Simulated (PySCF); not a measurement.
# C4H3ClF3O: results and run times by method

C4H3ClF3O (SMILES [O+]#CC(Cl)CC(F)(F)F) has 12 atoms, and is taken here with a charge of +1 and with spin multiplicity 1. An NMR calculation at the PBE0/pcSseg-1 level (175 basis functions) took 22 s in PySCF, on 1 thread of an Arm Neoverse V1. Every run below took under a minute.

Neighbour distances include: C–Cl 1.86 Å, C–F 1.32 to 1.36 Å, C–O 1.12 Å, C–C 1.41 to 1.54 Å. NMR calculations with field gradients, run with PySCF 2.14.0 (with in-house routines). Settings: density fitting. Hardware for each run: 1 thread of an Arm Neoverse V1.

| Method | Basis | Mean C shielding (ppm) | Mean H shielding (ppm) | HOMO–LUMO gap (eV) | Wall time |
| --- | --- | --- | --- | --- | --- |
| B97-2 | cc-pVDZ (145 functions) | 110.0 | 27.73 | 6.09 | 18 s |
| PBE0 | pcSseg-1 (175 functions) | 94.6 | 27.29 | 6.40 | 22 s |
| ωB97X-D | pcSseg-1 (175 functions) | 95.0 | 27.46 | 10.13 | 29 s |

No ratio to B97-2/cc-pVDZ is drawn for PBE0/pcSseg-1 or ωB97X-D/pcSseg-1, since the runs differ in settings.

Each time is the wall time of a single run on a shared host, where other jobs can slow it. Results belong to these settings; their convergence is not shown here.
